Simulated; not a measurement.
# Timings for ZrSe: PBE, B3LYP and more

The system is a crystal of composition ZrSe. A run at the B3LYP level (2 atoms, 4×4×4 k mesh) finished in 29 s, on one NVIDIA H100 GPU and 2 threads of an AMD EPYC 7R13 (Zen 3). Every run below took under five minutes.

Cell: 2 atoms, space group Pm-3m, edges of 3.358 Å, angles of 90°, 18.94 Å³ per atom. Single points with forces and stress, computed with an electronic-structure code. Settings: plane waves to 420 eV with PAW; no spin polarisation.
- PBE (8×8×8 mesh; also fields on a grid): 1.3 s on 1 thread of an Intel Xeon at 2.3 GHz; no gap, pressure 0.1 GPa
- HF (4×4×4 mesh): 27 s on one NVIDIA H100 GPU and 2 threads of an AMD EPYC 7R13 (Zen 3); no gap, pressure 9.7 GPa
- B3LYP (4×4×4 mesh): 29 s on one NVIDIA H100 GPU and 2 threads of an AMD EPYC 7R13 (Zen 3); no gap, pressure 5.2 GPa
- PBE0 (4×4×4 mesh): 11 s on one NVIDIA H100 GPU and 2 threads of an AMD EPYC 7R13 (Zen 3); no gap, pressure −1.2 GPa
- PBEsol0 (4×4×4 mesh): 33 s on one NVIDIA H100 GPU and 2 threads of an AMD EPYC 7R13 (Zen 3); no gap, pressure −4.6 GPa

No ratio to PBE is drawn for B3LYP, PBE0 or PBEsol0, since the runs differ in hardware and settings.

The starting cell is the same as above. Relaxation of cell and atoms, computed with an electronic-structure code. Further output: fields on a grid. Settings: plane waves to 420 eV with PAW; a 4×4×4 k mesh; no spin polarisation. B3LYP took 2.3 min on one NVIDIA H100 GPU and 2 threads of an AMD EPYC 7R13 (Zen 3). Result: relaxed volume 19.76 Å³/atom, no gap.

Times are wall-clock times, each measured once on a shared host, where other jobs can slow it. Other jobs may have used the GPU too. The times of the program are those of a development build of December 2026. The 4×4×4 mesh is coarse, and a denser one would cost more. Results belong to these settings; their convergence is not shown here.
